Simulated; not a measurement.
# How long does CCSD(T) take for C2H6FMoNO?

C2H6FMoNO (SMILES C[N]=[Mo]([CH3])(=[O])[F]) has 12 atoms, and is taken here as neutral and with spin multiplicity 1. A run at the CCSD(T)/def2-SVP level (131 basis functions) finished in 40 s, on 4 threads of an Arm Neoverse V2. Every run below took under a minute.

Neighbour distances include: Mo–F 1.86 Å, Mo–O 1.68 Å, Mo–N 1.72 Å, Mo–C 2.10 Å. Single points, computed with an electronic-structure code. Settings: core potential. Each run used 4 threads of an Arm Neoverse V2.

| Method | Basis | Energy (hartree) | Correlation energy (hartree) | HOMO–LUMO gap (eV) | Dipole (D) | Wall time | Notes |
| --- | --- | --- | --- | --- | --- | --- | --- |
| BLYP-D4 | def2-TZVPP (295 functions) | −378.06300 | – | 3.56 | – | 3.9 s |  |
| revPBE-D4 | def2-TZVPP (295 functions) | −378.12370 | – | 3.61 | – | 3.3 s |  |
| B97M-V | def2-TZVPP (295 functions) | −378.05493 | – | 4.01 | – | 18 s |  |
| r²SCAN-D4 | def2-TZVPP (295 functions) | −378.01034 | – | 3.92 | 2.55 | 9.0 s | also forces |
| HSE06-D4 | def2-TZVPP (295 functions) | −377.74680 | – | 4.95 | – | 6.0 s |  |
| PBE0-D4 | def2-TZVPP (295 functions) | −377.76238 | – | 5.73 | – | 5.5 s |  |
| ωB97X-V | def2-TZVPP (295 functions) | −377.95166 | – | 10.21 | – | 14 s |  |
| PBE-QIDH | def2-TZVPP (295 functions) | −377.65508 | – | – | – | 14 s | 5 frozen orbitals |
| MP2 | def2-TZVPP (295 functions) | −377.35132 | −1.67520 | – | – | 9.0 s | 5 frozen orbitals |
| RPA@PBE | def2-TZVPP (295 functions) | −378.01947 | −2.43861 | – | – | 14 s | 5 frozen orbitals |
| CCSD(T) | def2-SVP (131 functions) | −376.58451 | −1.31736 | – | – | 40 s | 5 frozen orbitals |

With matching settings and hardware, PBE-QIDH/def2-TZVPP took about 3.5 times as long as BLYP-D4/def2-TZVPP, MP2/def2-TZVPP about 2.3 times and RPA@PBE/def2-TZVPP about 3.5 times. No ratio to BLYP-D4/def2-TZVPP is drawn for r²SCAN-D4/def2-TZVPP or CCSD(T)/def2-SVP, since the runs differ in settings.

The CCSD(T)/def2-SVP run was launched with `dft run in.yaml --threads 4 --pin off --events-out ev --progress --plain --max-ram 11315MiB`.

Each time is the wall time of a single run on a shared host, where other jobs can slow it. The times of the program are those of a development build of December 2026. Unless noted, its times include a search for a lower state from other starts. The results hold for the settings shown, and need not be converged.
